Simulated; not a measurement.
Al6Si4 at 7 levels of theory: results, times and hardware

Al6Si4 has 10 atoms, and is taken here as neutral and with spin multiplicity 1. A run at the CCSD(T)/def2-SVP level (180 basis functions) needed 46 s, on 4 threads of an Arm Neoverse V2, building on an earlier run.

Neighbour distances: Si–Si 2.40 to 2.53 Å, Al–Si 2.43 to 2.80 Å, Al–Al 2.61 to 2.95 Å. Single points, run with an electronic-structure code. Settings: no search from other starts. Each one ran with 4 threads of an Arm Neoverse V2.

Method     Basis                      Energy (hartree)  Correlation energy (hartree)  HOMO–LUMO gap (eV)  Wall time  Notes
PBE-D4     def2-SVP (180 functions)   −2610.45024       –                             0.83                4.9 s      started from an earlier run
r²SCAN-D4  def2-TZVP (370 functions)  −2612.43792       –                             0.89                30 s       started from an earlier run
HF         6-31G (130 functions)      −2606.73563       –                             5.35                2.4 s
B3LYP-D4   6-31G (130 functions)      −2612.45406       –                             1.75                5.0 s
PBE0-D4    def2-SVP (180 functions)   −2610.65230       –                             1.89                7.5 s      started from an earlier run
RPA@PBE    def2-SVP (180 functions)   −2607.49721       −1.33171                      –                   8.0 s      50 frozen orbitals; started from an earlier run
CCSD(T)    def2-SVP (180 functions)   −2607.17542       −0.93370                      –                   46 s       50 frozen orbitals; started from an earlier run

On like hardware and at like settings, B3LYP-D4/6-31G took about 2.1 times as long as HF/6-31G. No ratio to HF/6-31G is drawn for PBE0-D4/def2-SVP, RPA@PBE/def2-SVP or CCSD(T)/def2-SVP, since the runs differ in settings.

The CCSD(T)/def2-SVP run was launched with:
    dft run in.yaml --threads 4 --pin off --events-out ev --progress --plain --max-ram 6963MiB

Each time is the wall time of a single run on a host shared with other jobs, which makes it rough. The times of the program are those of a development build of December 2026. The results hold for the settings shown, and need not be converged.
